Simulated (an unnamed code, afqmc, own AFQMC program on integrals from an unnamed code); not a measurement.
# What PBE and CCSDT(Q) cost for GeH

GeH has 2 atoms, and is taken here with a charge of −1 and with spin multiplicity 3, which need not be its ground state. A run at the CCSDT(Q)/aug-cc-pVTZ level (82 basis functions) needed 38 s in the unnamed code, on 1 thread of an Arm Neoverse V2.

Neighbour distances: Ge–H 1.63 Å. Single points, run with the unnamed code.

| Method | Basis | Energy (hartree) | Correlation energy (hartree) | Wall time | Hardware | Notes |
| --- | --- | --- | --- | --- | --- | --- |
| PBE | aug-cc-pVTZ (82 functions) | −2077.29653 | – | 1.3 s | 1 thread, Arm Neoverse V2 | unrestricted |
| B97M-V | aug-cc-pVTZ (82 functions) | −2077.21971 | – | 5.5 s | 1 thread, Arm Neoverse V2 | unrestricted |
| r²SCAN | aug-cc-pVTZ (82 functions) | −2077.60337 | – | 3.1 s | 1 thread, Arm Neoverse V2 | unrestricted |
| HF | aug-cc-pVTZ (82 functions) | −2075.96255 | – | 1.4 s | 1 thread, Arm Neoverse V2 | unrestricted |
| B3LYP | aug-cc-pVTZ (82 functions) | −2077.66428 | – | 1.6 s | 1 thread, Arm Neoverse V2 | unrestricted |
| PBE0 | aug-cc-pVTZ (82 functions) | −2077.34950 | – | 1.4 s | 1 thread, Arm Neoverse V2 | unrestricted |
| ωB97M-V | aug-cc-pVTZ (82 functions) | −2077.49112 | – | 6.5 s | 1 thread, Arm Neoverse V2 | unrestricted |
| PBE-QIDH | aug-cc-pVTZ (82 functions) | −2076.96595 | – | 2.5 s | 1 thread, Arm Neoverse V2 | 14 frozen orbitals; unrestricted |
| MP2 | aug-cc-pVDZ (45 functions) | −2075.96998 | −0.08194 | 0.42 s | 1 thread, Intel Xeon 6975P-C (Granite Rapids) | 14 frozen orbitals; restricted open-shell |
| RPA@PBE | aug-cc-pVTZ (82 functions) | −2076.14683 | −0.20561 | 1.7 s | 1 thread, Arm Neoverse V2 | 14 frozen orbitals; unrestricted |
| MRCISD+Q(6,5) | def2-mTZVP (39 functions) | −2075.98947 | – | 0.81 s | 1 thread, Intel Xeon 6975P-C (Granite Rapids) | frozen core; restricted open-shell |
| CCSD(T) | aug-cc-pVTZ (82 functions) | −2076.07958 | −0.11702 | 2.8 s | 1 thread, Arm Neoverse V2 | 14 frozen orbitals; unrestricted |
| CCSD(T) | def2-QZVPPD (128 functions) | −2076.08146 | −0.11928 | 6.0 s | 1 × NVIDIA H100 + 1 thread, AMD EPYC 7R13 (Zen 3) | 14 frozen orbitals; unrestricted |
| CCSDT | STO-3G (19 functions) | −2052.06569 | −0.02321 | 0.45 s | 1 thread, Intel Xeon 6975P-C (Granite Rapids) | 9 frozen orbitals; restricted open-shell; also forces |
| CCSDT(Q) | aug-cc-pVTZ (82 functions) | −2076.08067 | −0.11811 | 38 s | 1 thread, Arm Neoverse V2 | 14 frozen orbitals; unrestricted |
| CCSDTQ | STO-3G (19 functions) | −2052.06507 | −0.01981 | 28 s | 1 thread, Arm Neoverse V2 | 14 frozen orbitals; unrestricted; also forces |
| full CI | aug-cc-pVDZ (45 functions) | −2075.99410 | – | 41 s | 1 thread, Intel Xeon 6975P-C (Granite Rapids) | 14 frozen orbitals; restricted open-shell |

No ratio to PBE/aug-cc-pVTZ is drawn for the higher levels, because of different hardware or settings or searches for a lower state. The highest filled level lies above zero in at least one run, where the extra charge is then held only by the finite basis. CCSDT(Q)/aug-cc-pVTZ lies 1.09 millihartree below CCSD(T)/aug-cc-pVTZ.

The geometry is the same as above. Single point, run with afqmc (an in-house AFQMC program). Settings: aug-cc-pVDZ (45 functions); unrestricted; 6 correlated electrons; integrals made beforehand. AFQMC/HF (phaseless, with the HF trial state; statistical error 0.68 millihartree) result: energy −2075.99346 hartree.

The CCSDT(Q)/aug-cc-pVTZ run was launched with `dft run in.yaml --threads 1 --pin off --events-out ev --progress --plain --max-ram 2393MiB`.

Times are wall-clock times, each measured once on a shared host, where other jobs can slow it. Other jobs may have used the GPU too. The times of the unnamed code are those of a development build of December 2026. Unless noted, its times include a search for a lower state from other starts. The results hold for the settings shown, and need not be converged.
